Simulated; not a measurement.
GePHF at 10 levels of theory: results, times and hardware

GePHF has 4 atoms, and is taken here as neutral and with spin multiplicity 6, which need not be its ground state. A run at the CCSDT(Q)/cc-pVDZ level (64 basis functions) finished in 28 s, on one NVIDIA H100 GPU and 2 threads of an AMD EPYC 7R13 (Zen 3). Every run below took under a minute.

Neighbour distances: Ge–P 2.42 Å, Ge–F 1.76 Å, P–H 1.43 Å. Single points, computed with an electronic-structure code. Settings: cc-pVDZ (64 functions); unrestricted.

Method    Energy (hartree)  Correlation energy (hartree)  Dipole (D)  Wall time  Hardware                                            Notes
PBE       −2517.88795       –                             –           7.5 s      1 thread, AMD EPYC 7R13 (Zen 3)
r²SCAN    −2518.38177       –                             3.65        15 s       1 thread, AMD EPYC 7R13 (Zen 3)                     also forces
HF        −2515.84290       –                             –           7.0 s      1 thread, AMD EPYC 7R13 (Zen 3)
B3LYP     −2518.50574       –                             –           7.5 s      1 thread, AMD EPYC 7R13 (Zen 3)
PBE0      −2517.96838       –                             3.81        8.5 s      1 thread, AMD EPYC 7R13 (Zen 3)                     also forces
ωB97X-V   −2518.14638       –                             –           19 s       1 thread, AMD EPYC 7R13 (Zen 3)
B2PLYP    −2517.82375       –                             –           9.5 s      1 thread, AMD EPYC 7R13 (Zen 3)                     20 frozen orbitals
RPA@PBE   −2516.34673       −0.56798                      –           11 s       1 thread, AMD EPYC 7R13 (Zen 3)                     20 frozen orbitals
CCSD(T)   −2516.19938       −0.35648                      –           28 s       1 thread, AMD EPYC 7R13 (Zen 3)                     20 frozen orbitals; also forces
CCSDT(Q)  −2516.20205       −0.35914                      –           28 s       1 × NVIDIA H100 + 2 threads, AMD EPYC 7R13 (Zen 3)  20 frozen orbitals

No ratio to PBE is drawn for the higher levels, because of different hardware or settings or searches for a lower state. CCSDT(Q) lies 2.67 millihartree below CCSD(T).

The CCSDT(Q) run was launched with:
    dft run in.yaml --threads 2 --pin off --events-out ev --progress --plain --max-ram 15360MiB --backend cuda --devices 0, --max-vram 18GiB

Times are wall-clock times, each measured once on a shared host, where other jobs can slow it. Other jobs may have used the GPU too. The times of the program are those of a development build of December 2026. Unless noted, its times include a search for a lower state from other starts. Results belong to these settings; their convergence is not shown here.
